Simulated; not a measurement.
# What r²SCAN and CCSD(T) cost for C2H9Si2

C2H9Si2 (SMILES C[Si](C)[SiH3]) has 13 atoms, and is taken here as neutral and with spin multiplicity 2. A run at the CCSD(T)/def2-SVP level (109 basis functions) finished in 44 s, on 2 threads of an Arm Neoverse N1. Every run below took under a minute.

Neighbour distances: Si–Si 2.34 Å, Si–C 1.89 Å, Si–H 1.50 Å, C–H 1.10 Å. Single points, run with an electronic-structure code. Settings: unrestricted. Each run used 2 threads of an Arm Neoverse N1.

| Method | Basis | Energy (hartree) | Correlation energy (hartree) | Wall time | Notes |
| --- | --- | --- | --- | --- | --- |
| MP2 | def2-TZVPP (272 functions) | −659.45965 | −0.59159 | 16 s | 12 frozen orbitals |
| CCSD(T) | def2-SVP (109 functions) | −659.13827 | −0.56285 | 44 s | 12 frozen orbitals |

No ratio is drawn from the two times, since the runs differ in settings.

Another geometry was used too. Neighbour distances: Si–Si 2.30 Å, Si–C 1.92 Å, Si–H 1.47 Å, C–H 1.09 Å. Single point, computed with an electronic-structure code. Settings: def2-SVP (109 functions); unrestricted; no search from other starts. r²SCAN-D4 took 6.9 s on 2 threads of an Arm Neoverse N1. Result: energy −660.22968 hartree.

The CCSD(T)/def2-SVP run was launched with `dft run input.yaml --threads 2 --pin off --max-ram 4350MiB --events-out events.jsonl --progress --plain --runs-dir runs`.

Each time is the wall time of a single run on a host shared with other jobs, which makes it rough. The times of the program are those of a development build of December 2026. Unless noted, its times include a search for a lower state from other starts. Results belong to these settings; their convergence is not shown here.
